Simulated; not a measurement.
# What LDA and RPA@PBE cost for C6H8O2Pd

C6H8O2Pd has 17 atoms, and is taken here as neutral and with spin multiplicity 1. A run at the RPA@PBE/def2-TZVP level (336 basis functions) needed 13 s, on 4 threads of an Intel Xeon at 2.6 GHz, building on an earlier run. Every run below took under a minute.

Neighbour distances: Pd–C 1.94 to 2.62 Å, C–O 1.16 Å, C–C 1.36 to 1.39 Å, C–H 1.10 Å. Single points, computed with an electronic-structure code. Settings: no search from other starts. Each one ran with 4 threads of an Intel Xeon at 2.6 GHz.

| Method | Basis | Energy (hartree) | Correlation energy (hartree) | HOMO–LUMO gap (eV) | Wall time | Notes |
| --- | --- | --- | --- | --- | --- | --- |
| LDA | def2-TZVP (336 functions) | −508.52664 | – | 3.53 | 2.7 s | core potential; started from an earlier run |
| BLYP-D4 | def2-TZVP (336 functions) | −511.87253 | – | 3.54 | 4.3 s | core potential; started from an earlier run |
| r²SCAN-D4 | def2-TZVP (336 functions) | −511.81846 | – | 3.90 | 6.5 s | core potential; started from an earlier run |
| HF | STO-3G (75 functions) | −5265.97521 | – | 10.71 | 0.80 s |  |
| PBE0-D4 | def2-TZVP (336 functions) | −511.51435 | – | 5.66 | 6.5 s | core potential; started from an earlier run |
| B2PLYP | def2-TZVP (336 functions) | −511.53084 | – | – | 12 s | 8 frozen orbitals; core potential; started from an earlier run |
| MP2 | def2-TZVP (336 functions) | −510.76075 | −2.03477 | – | 9.5 s | 8 frozen orbitals; core potential; started from an earlier run |
| RPA@PBE | def2-TZVP (336 functions) | −511.58967 | −2.98196 | – | 13 s | 8 frozen orbitals; core potential; started from an earlier run |

No ratio to LDA/def2-TZVP is drawn for the higher levels, because of a start from an earlier run.

The RPA@PBE/def2-TZVP run was launched with `dft run in.yaml --threads 4 --pin off --events-out ev --progress --plain --max-ram 4787MiB`.

Each time is the wall time of a single run on a host shared with other jobs, which makes it rough. The program was a development build of December 2026, and later builds may differ in speed. Results belong to these settings; their convergence is not shown here.
